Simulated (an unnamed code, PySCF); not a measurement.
C5H5NO: results and run times by method

C5H5NO (SMILES [O-][n+]1ccccc1) has 12 atoms, and is taken here as neutral and with spin multiplicity 1. A run at the CCSD(T)/def2-TZVPP level (287 basis functions) needed 6.2 min in the unnamed code, on 4 threads of an Intel Xeon.

Neighbour distances: N–O 1.26 Å, C–N 1.36 Å, C–C 1.37 to 1.39 Å, C–H 1.08 Å. Single points, run with the unnamed code. Each one ran with 4 threads of an Intel Xeon.

Method     Basis                       Energy (hartree)  Correlation energy (hartree)  HOMO–LUMO gap (eV)  Dipole (D)  Wall time  Notes
LDA        def2-TZVPP (287 functions)  −320.84113        –                             3.32                –           2.9 s
revPBE-D4  def2-TZVPP (287 functions)  −323.53107        –                             3.35                –           5.0 s
B97M-V     def2-TZVPP (287 functions)  −323.55614        –                             3.64                –           13 s
r²SCAN-D4  def2-TZVPP (287 functions)  −323.40455        –                             3.62                3.85        6.5 s      also forces
HSE06-D4   def2-TZVPP (287 functions)  −323.19470        –                             4.41                –           7.0 s
PBE0-D4    def2-TZVPP (287 functions)  −323.21182        –                             5.17                –           5.5 s
ωB97X-V    def2-TZVPP (287 functions)  −323.46968        –                             9.25                –           11 s
B2PLYP     def2-TZVPP (287 functions)  −323.31494        –                             –                   –           13 s       7 frozen orbitals
MP2        def2-QZVPP (549 functions)  −322.92639        −1.31368                      –                   –           51 s       7 frozen orbitals
RPA@PBE    def2-TZVPP (287 functions)  −323.43519        −1.90736                      –                   –           8.6 s      7 frozen orbitals
CCSD(T)    def2-TZVPP (287 functions)  −322.90588        −1.30737                      –                   –           6.2 min    7 frozen orbitals

With matching settings and hardware, B2PLYP/def2-TZVPP took about 4.5 times as long as LDA/def2-TZVPP, RPA@PBE/def2-TZVPP about 2.9 times and CCSD(T)/def2-TZVPP about 130 times. No ratio to LDA/def2-TZVPP is drawn for r²SCAN-D4/def2-TZVPP or MP2/def2-QZVPP, since the runs differ in settings.

Another geometry was used too. Neighbour distances: N–O 1.25 Å, C–N 1.35 to 1.36 Å, C–C 1.37 to 1.39 Å, C–H 1.08 Å. Single points, run with PySCF 2.14.0. Each one ran with 1 thread of an Intel Xeon at 2.7 GHz.

Method   Basis                     Energy (hartree)  Correlation energy (hartree)  HOMO–LUMO gap (eV)  Dipole (D)  Notes
PBE      cc-pVDZ (123 functions)   −323.08928        –                             3.39                3.28        also forces
HF       def2-SVP (123 functions)  −321.22819        –                             11.01               5.04        also forces
PBE0     def2-SVP (123 functions)  −322.84244        –                             5.21                3.82        also forces
CCSD(T)  6-31G** (123 functions)   −322.55375        −1.07318                      –                   –           7 frozen orbitals

The CCSD(T)/def2-TZVPP run was launched with:
    dft run in.yaml --threads 4 --pin off --events-out ev --progress --plain --max-ram 10444MiB

Each time is the wall time of a single run on a host shared with other jobs, which makes it rough. The unnamed code was a development build of December 2026, and later builds may differ in speed. Unless noted, its times include a search for a lower state from other starts. Results belong to these settings; their convergence is not shown here.
